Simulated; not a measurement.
# What PBE and HSE06 cost for B4AsP3

The system is a crystal of composition B4AsP3. A run at the HSE06 level (8 atoms, 4×4×4 k mesh) took 64 s, on 4 threads of an Arm Neoverse V2.

Cell: 8 atoms, space group Amm2, edges of 3.251, 5.632 and 5.632 Å, angles of 70.5°, 90° and 90°, 12.16 Å³ per atom. Single points with forces, stress and bands on a path, run with an electronic-structure code. Settings: no spin polarisation. Each one ran with 4 threads of an Arm Neoverse V2.
- PBE (plane waves to 420 eV with PAW; 8×6×6 mesh): 6.7 s; gap 1.13 eV, pressure 1.5 GPa, largest force 0.078 eV/Å
- r²SCAN (plane waves to 500 eV with PAW; 8×6×6 mesh): 9.6 s; gap 1.30 eV, pressure 0.0 GPa, largest force 0.006 eV/Å
- HSE06 (plane waves to 420 eV with PAW; 4×4×4 mesh; also fields on a grid): 64 s; gap 1.88 eV, pressure −1.2 GPa, largest force 0.030 eV/Å
- PBE0 (plane waves to 420 eV with PAW; 4×4×4 mesh; also fields on a grid): 64 s; gap 2.57 eV, pressure −1.3 GPa, largest force 0.029 eV/Å

No ratio to PBE is drawn for r²SCAN, HSE06 or PBE0, since the runs differ in settings.

Starting cell: 8 atoms, space group Amm2, edges of 3.262, 5.651 and 5.651 Å, angles of 70.5°, 90° and 90°, 12.27 Å³ per atom. Relaxation of cell and atoms, run with an electronic-structure code. Settings: plane waves to 500 eV with PAW; an 8×4×4 k mesh; no spin polarisation. r²SCAN took 17 s on 4 threads of an Arm Neoverse V2. Result: relaxed volume 12.16 Å³/atom, gap 1.32 eV.

The HSE06 run was launched with `dft run input.yaml --threads 4 --pin off --max-ram 6451MiB --backend cpu --events-out ev --progress --plain --runs-dir out`.

Times are wall-clock times, each measured once on a host shared with other jobs, which makes it rough. The program was a development build of December 2026, and later builds may differ in speed. Gaps are read on the k mesh, which can miss the band edges. Results belong to these settings; their convergence is not shown here.
